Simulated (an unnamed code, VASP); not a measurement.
# What r²SCAN cost for NbSb2

The system is a crystal of composition NbSb2. A relaxation of cell and atoms at the r²SCAN+rVV10 level (6 atoms, 4×4×6 k mesh) took 78 min in VASP, with 1 MPI rank on an AMD EPYC (Zen 5).

Starting cell: 6 atoms, space group Pnnm, edges of 6.823, 6.960 and 3.453 Å, angles of 90°, 27.33 Å³ per atom. Relaxation of cell and atoms, run with VASP 6.6.1. Settings: plane waves to 550 eV with PAW (Nb_sv, Sb); a 4×4×6 k mesh; no spin polarisation. r²SCAN+rVV10 took 78 min with 1 MPI rank on an AMD EPYC (Zen 5). Result: relaxed volume 27.95 Å³/atom, no gap.

The time of r²SCAN+rVV10 includes a first relaxation with PBE, which took 13 min.

Starting cell: 6 atoms, space group P1, edges of 6.620, 6.951 and 3.508 Å, angles of 90.3°, 89.6° and 90.2°, 26.90 Å³ per atom. Relaxation of cell and atoms, computed with the unnamed code. Settings: plane waves to 420 eV with PAW; a 4×4×6 k mesh; no spin polarisation; PBEsol. Result: relaxed volume 27.25 Å³/atom, no gap.

Each step of the r²SCAN+rVV10 run was launched with `mpirun -np 1 vasp_std > vasp.out`.

Each time is the wall time of a single run on a shared host, where other jobs can slow it. Results belong to these settings; their convergence is not shown here.
